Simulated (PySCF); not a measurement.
# Timings for C6H6O4Ra: revPBE, PBE0 and more

C6H6O4Ra has 17 atoms, and is taken here as neutral and with spin multiplicity 1. A run at the PBE0 level (210 basis functions) took 14 s in PySCF, on 4 threads of an Arm Neoverse V2, building on an earlier run.

Neighbour distances include: Ra–O 2.67 Å, Ra–C 3.69 Å, C–O 1.26 Å, C–C 1.41 Å. Single points with forces, computed with PySCF 2.14.0. Settings: Ra CRENBL with ECP78, O def2-SVP, C def2-SVP, H def2-SVP (210 functions); density fitting; started from an earlier run. Hardware for each run: 4 threads of an Arm Neoverse V2.
- revPBE: 11 s; energy −556.86507 hartree, HOMO–LUMO gap 3.25 eV
- CAM-B3LYP: 19 s; energy −556.72132 hartree, HOMO–LUMO gap 7.16 eV
- PBE0: 14 s; energy −556.39105 hartree, HOMO–LUMO gap 5.20 eV
- TPSSh: 20 s; energy −557.00259 hartree, HOMO–LUMO gap 4.16 eV

No ratio to revPBE is drawn for CAM-B3LYP, PBE0 or TPSSh, because of a start from an earlier run.

The PBE0 run was launched with `OMP_NUM_THREADS=4 python run.py`.

Each time is the wall time of a single run on a shared host, where other jobs can slow it. The results hold for the settings shown, and need not be converged.
